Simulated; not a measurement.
What PBE and CCSDT(Q) cost for CGaSi

CGaSi has 3 atoms, and is taken here with a charge of +1 and with spin multiplicity 5, which need not be its ground state. A run at the CCSDT(Q)/cc-pVTZ level (107 basis functions) took 32 s, on one NVIDIA H100 GPU and 2 threads of an AMD EPYC 7R13 (Zen 3). Every run below took under a minute.

Neighbour distances: Ga–Si 2.52 Å, Si–C 1.75 Å. Single points, run with an electronic-structure code. Settings: cc-pVTZ (107 functions); unrestricted.

Method    Energy (hartree)  Correlation energy (hartree)  Wall time  Hardware                                            Notes
PBE       −2251.47711       –                             7.5 s      1 × NVIDIA H100 + 2 threads, AMD EPYC 7R13 (Zen 3)
r²SCAN    −2251.89961       –                             10 s       1 × NVIDIA H100 + 2 threads, AMD EPYC 7R13 (Zen 3)
HF        −2249.66051       –                             7.0 s      1 thread, AMD EPYC 7R13 (Zen 3)
B3LYP     −2252.02993       –                             3.5 s      1 × NVIDIA H100 + 2 threads, AMD EPYC 7R13 (Zen 3)
PBE0      −2251.53874       –                             4.5 s      1 × NVIDIA H100 + 2 threads, AMD EPYC 7R13 (Zen 3)
ωB97M-V   −2251.82554       –                             5.5 s      1 × NVIDIA H100 + 2 threads, AMD EPYC 7R13 (Zen 3)
B2PLYP    −2251.39314       –                             6.0 s      1 × NVIDIA H100 + 2 threads, AMD EPYC 7R13 (Zen 3)  20 frozen orbitals
RPA@PBE   −2250.02878       −0.43037                      12 s       1 × NVIDIA H100 + 2 threads, AMD EPYC 7R13 (Zen 3)  20 frozen orbitals
CCSD(T)   −2249.89394       −0.23343                      15 s       1 × NVIDIA H100 + 2 threads, AMD EPYC 7R13 (Zen 3)  20 frozen orbitals
CCSDT(Q)  −2249.89866       −0.23814                      32 s       1 × NVIDIA H100 + 2 threads, AMD EPYC 7R13 (Zen 3)  20 frozen orbitals

No ratio to PBE is drawn for the higher levels, because of searches for a lower state. CCSDT(Q) lies 4.72 millihartree below CCSD(T). The T1 diagnostic reaches 0.075, so coupled cluster is less dependable here than usual.

The CCSDT(Q) run was launched with:
    dft run in.yaml --threads 2 --pin off --events-out ev --progress --plain --max-ram 16896MiB --backend cuda --devices 0, --max-vram 18GiB

Times are wall-clock times, each measured once on a shared host, where other jobs can slow it. Other jobs may have used the GPU too. The times of the program are those of a development build of December 2026. Unless noted, its times include a search for a lower state from other starts. The results hold for the settings shown, and need not be converged.
